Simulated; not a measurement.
Timings for TaNbN2: PBE and r²SCAN

The system is a crystal of composition TaNbN2. A run at the r²SCAN level (8 atoms, 12×12×4 k mesh) finished in 20 s, on 1 thread of an Intel Xeon 6975P-C (Granite Rapids).

Cell: 8 atoms, space group P6_3mc, edges of 2.969, 2.969 and 11.358 Å, angles of 90°, 90° and 120°, 10.84 Å³ per atom. Single points with forces and stress, run with an electronic-structure code. Settings: no spin polarisation. Hardware for each run: 1 thread of an Intel Xeon 6975P-C (Granite Rapids).

Method  Basis        k mesh   Gap (eV)  Pressure (GPa)  Largest force (eV/Å)  Wall time
PBE     PAW, 420 eV  12×12×2  none      0.0             0.005                 7.7 s
r²SCAN  PAW, 500 eV  12×12×4  none      −3.6            0.120                 20 s

No cost ratio is given, since the runs differ in settings.

The r²SCAN run was launched with:
    dft run input.yaml --threads 1 --pin off --max-ram 2560MiB --backend cpu --events-out ev --progress --plain --runs-dir out

Each time is the wall time of a single run on a host shared with other jobs, which makes it rough. The program was a development build of December 2026, and later builds may differ in speed. Results belong to these settings; their convergence is not shown here.
